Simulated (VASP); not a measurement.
# Ba3Ca at 3 levels of theory: results, times and hardware

The system is a crystal of composition Ba3Ca. A run at the r²SCAN level (4 atoms, 5×5×5 k mesh) finished in 4.1 min in VASP, with 1 MPI rank on an AMD EPYC (Zen 5).

Cell: 4 atoms, space group Pm-3m, edges of 6.255 Å, angles of 90°, 61.18 Å³ per atom. Single points, run with VASP 6.6.1. Settings: no spin polarisation.

| Method | Basis | k mesh | Gap (eV) | Pressure (GPa) | Wall time | Hardware | Notes |
| --- | --- | --- | --- | --- | --- | --- | --- |
| LDA | PAW (Ba_sv, Ca_sv), 500 eV | 5×5×5 | none | −1.7 | 46 s | 1 MPI rank, Intel Xeon | also fields on a grid |
| PBEsol | PAW (Ba_sv, Ca_sv), 500 eV | 4×4×4 | none | −1.0 | 44 s | 1 MPI rank, Intel Xeon |  |
| r²SCAN | PAW (Ba_sv, Ca_sv), 550 eV | 5×5×5 | none | 0.0 | 4.1 min | 1 MPI rank, AMD EPYC (Zen 5) | also fields on a grid |

No ratio to LDA is drawn for r²SCAN, since the runs differ in hardware and settings. The time of r²SCAN includes a first step with PBE, which took 53 s.

Starting cell: 4 atoms, space group Pm-3m, edges of 5.860 Å, angles of 90°, 50.31 Å³ per atom. Relaxation of cell and atoms, computed with VASP 6.6.1. Settings: plane waves to 600 eV with PAW (Ba_sv, Ca_sv); a 4×4×4 k mesh; no spin polarisation. r²SCAN took 11 min with 1 MPI rank on an Intel Xeon. Result: relaxed volume 60.68 Å³/atom, no gap.

The time of r²SCAN includes a first step with PBE, which took 30 s.

Each step of the r²SCAN (single point) run was launched with `mpirun -np 1 vasp_std > vasp.out`.

Each time is the wall time of a single run on a host shared with other jobs, which makes it rough. Results belong to these settings; their convergence is not shown here.
